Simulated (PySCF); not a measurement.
# C7H7Se at 2 levels of theory: results, times and hardware

C7H7Se (SMILES Cc1ccc([Se-])cc1) has 15 atoms, and is taken here with a charge of −1 and with spin multiplicity 1. An NMR calculation at the B3LYP/aug-cc-pVDZ level (260 basis functions) needed 64 s in PySCF, on 1 thread of an Arm Neoverse V2.

Neighbour distances: C–Se 1.88 Å, C–C 1.38 to 1.50 Å, C–H 1.08 to 1.09 Å. NMR calculations with field gradients and a triplet excitation, computed with PySCF 2.14.0 (with in-house routines). Settings: density fitting. Hardware for each run: 1 thread of an Arm Neoverse V2.

| Method | Basis | Mean C shielding (ppm) | Mean H shielding (ppm) | HOMO–LUMO gap (eV) | Wall time |
| --- | --- | --- | --- | --- | --- |
| B3LYP | aug-cc-pVDZ (260 functions) | 77.0 | 26.83 | 2.36 | 64 s |
| PBE0 | ANO-RCC-VDZP (160 functions) | 71.4 | 26.84 | 3.49 | 41 s |

No cost ratio is given, since the runs differ in settings.

Each time is the wall time of a single run on a host shared with other jobs, which makes it rough. Results belong to these settings; their convergence is not shown here.
